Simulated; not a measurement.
# Timings for GaBNH4F: HF and r²SCAN

GaBNH4F (SMILES F[BH2-][NH2+][Ga]) has 8 atoms, and is taken here as neutral and with spin multiplicity 1. A run at the r²SCAN-D4/def2-SVP level (94 basis functions) took 1.5 s, on 2 threads of an Intel Xeon Platinum 8259CL (Cascade Lake). Every run below took under ten seconds.

Neighbour distances include: Ga–N 2.10 Å, B–F 1.38 Å, B–N 1.62 Å, N–H 1.02 Å. Single points, run with an electronic-structure code. Each one ran with 2 threads of an Intel Xeon Platinum 8259CL (Cascade Lake).
- r²SCAN-D4 (def2-SVP, 94 functions; no search from other starts): 1.5 s; energy −2106.29509 hartree, HOMO–LUMO gap 3.79 eV
- HF (STO-3G, 37 functions): 1.1 s; energy −2079.36405 hartree

No cost ratio is given, since the runs differ in settings.

The r²SCAN-D4/def2-SVP run was launched with `dft run input.yaml --threads 2 --pin off --max-ram 4350MiB --events-out events.jsonl --progress --plain --runs-dir runs`.

Each time is the wall time of a single run on a shared host, where other jobs can slow it. The times of the program are those of a development build of December 2026. Unless noted, its times include a search for a lower state from other starts. The results hold for the settings shown, and need not be converged.
